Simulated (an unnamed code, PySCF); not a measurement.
C2H5FO3S at 4 levels of theory: results, times and hardware

C2H5FO3S (SMILES CC(F)S(=O)(=O)O) has 12 atoms, and is taken here as neutral and with spin multiplicity 1. A run at the CCSD(T)/def2-SVP level (127 basis functions) finished in 37 s in the unnamed code, on 2 threads of an Arm Neoverse V1.

Neighbour distances include: S–O 1.46 to 1.67 Å, C–S 1.86 Å, C–F 1.37 Å, C–C 1.51 Å. Single points, computed with the unnamed code. Each run used 2 threads of an Arm Neoverse V1.

Method   Basis                       Energy (hartree)  Correlation energy (hartree)  Wall time  Notes
MP2      def2-TZVPP (298 functions)  −801.84419        −1.50530                      12 s       11 frozen orbitals
CCSD(T)  def2-SVP (127 functions)    −800.88551        −1.24392                      37 s       11 frozen orbitals

No cost ratio is given, since the runs differ in settings.

Another geometry was used too. Neighbour distances include: S–O 1.42 to 1.60 Å, C–S 1.84 Å, C–F 1.37 Å, C–C 1.50 Å. NMR calculation, computed with PySCF 2.14.0 (with in-house routines). Settings: IGLO-II (197 functions); density fitting; LC-ωPBE. Result: mean C shielding 130.5 ppm, mean H shielding 29.02 ppm, HOMO–LUMO gap 14.69 eV.

Another geometry was used too. Neighbour distances include: S–O 1.42 to 1.61 Å, C–S 1.83 Å, C–F 1.36 Å, C–C 1.50 Å. Single point, run with the unnamed code. Settings: def2-SVP (127 functions); no search from other starts. r²SCAN-D4 took 2.8 s on 2 threads of an Arm Neoverse V1. Result: energy −802.19759 hartree.

The CCSD(T)/def2-SVP run was launched with:
    dft run input.yaml --threads 2 --pin off --max-ram 4350MiB --events-out events.jsonl --progress --plain --runs-dir runs

Times are wall-clock times, each measured once on a shared host, where other jobs can slow it. The unnamed code was a development build of December 2026, and later builds may differ in speed. Unless noted, its times include a search for a lower state from other starts. The results hold for the settings shown, and need not be converged.
